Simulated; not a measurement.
# Timings for CHAlGaSi: HF and r²SCAN

CHAlGaSi has 5 atoms, and is taken here as neutral and with spin multiplicity 2. A run at the r²SCAN-D4/def2-SVP level (87 basis functions) took 4.5 s, on 2 threads of an Arm Neoverse V1. Every run below took under ten seconds.

Neighbour distances: Ga–Si 2.68 Å, Al–Si 2.78 Å, Si–C 1.77 Å, Al–C 1.92 Å. No bond of normal length joins CAlGaSi and H, which come within 2.28 Å. Single points, run with an electronic-structure code. Settings: unrestricted. Hardware for each run: 2 threads of an Arm Neoverse V1.
- r²SCAN-D4 (def2-SVP, 87 functions; no search from other starts): 4.5 s; energy −2494.78259 hartree
- HF (STO-3G, 42 functions): 9.6 s; energy −2463.30656 hartree

No ratio is drawn from the two times, since the runs differ in settings. ⟨S²⟩ of the unrestricted determinant reaches 3.19, against 0.75 for a pure spin state.

The r²SCAN-D4/def2-SVP run was launched with `dft run input.yaml --threads 2 --pin off --max-ram 4350MiB --events-out events.jsonl --progress --plain --runs-dir runs`.

Each time is the wall time of a single run on a host shared with other jobs, which makes it rough. The times of the program are those of a development build of December 2026. Unless noted, its times include a search for a lower state from other starts. The results hold for the settings shown, and need not be converged.
